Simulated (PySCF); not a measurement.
What OPBE and PBE0 cost for AlSi3N3H8F2

AlSi3N3H8F2 (SMILES [F][Al]([F])[SiH]1N[SiH2]N[SiH2]N1) has 17 atoms, and is taken here as neutral and with spin multiplicity 1. An NMR calculation at the PBE0/pcSseg-1 level (221 basis functions) needed 83 s in PySCF, on 1 thread of an Arm Neoverse N1.

Neighbour distances include: Al–Si 2.38 Å, Al–F 1.69 Å, Si–N 1.75 to 1.76 Å, Si–H 1.45 to 1.47 Å. NMR calculations, run with PySCF 2.14.0 (with in-house routines). Settings: pcSseg-1 (221 functions); density fitting. Hardware for each run: 1 thread of an Arm Neoverse N1.

Method  Mean H shielding (ppm)  HOMO–LUMO gap (eV)  Wall time  Notes
OPBE    28.24                   3.97                58 s       continuum solvent, acetonitrile
PBE0    28.62                   5.63                83 s       also field gradients

No cost ratio is given, since the runs differ in settings.

Times are wall-clock times, each measured once on a shared host, where other jobs can slow it. The results hold for the settings shown, and need not be converged.
